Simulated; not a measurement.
C4H8Cl2 at 2 levels of theory: results, times and hardware

C4H8Cl2 (SMILES CC(C)(Cl)CCl) has 14 atoms, and is taken here as neutral and with spin multiplicity 3, which need not be its ground state. A run at the PBE0/def2-SVPD level (198 basis functions) needed 84 s, on 2 threads of an Arm Neoverse V1.

Neighbour distances: C–Cl 1.81 to 1.85 Å, C–C 1.52 to 1.53 Å, C–H 1.10 Å. Single point, run with an electronic-structure code. Settings: def2-SVPD (198 functions); unrestricted. PBE0 took 84 s on 2 threads of an Arm Neoverse V1. Result: energy −1076.55322 hartree.

Another geometry was used too. Neighbour distances: C–Cl 1.78 to 1.81 Å, C–C 1.52 Å, C–H 1.09 Å. Single point, computed with an electronic-structure code. Settings: def2-SVP (132 functions); unrestricted; no search from other starts. r²SCAN-D4 took 6.3 s on 2 threads of an AMD EPYC 7R43 (Zen 3). Result: energy −1076.85803 hartree.

The PBE0/def2-SVPD run was launched with:
    dft run input.yaml --threads 2 --pin off --max-ram 4350MiB --events-out events.jsonl --progress --plain --runs-dir runs

Each time is the wall time of a single run on a host shared with other jobs, which makes it rough. The program was a development build of December 2026, and later builds may differ in speed. Unless noted, its times include a search for a lower state from other starts. Results belong to these settings; their convergence is not shown here.
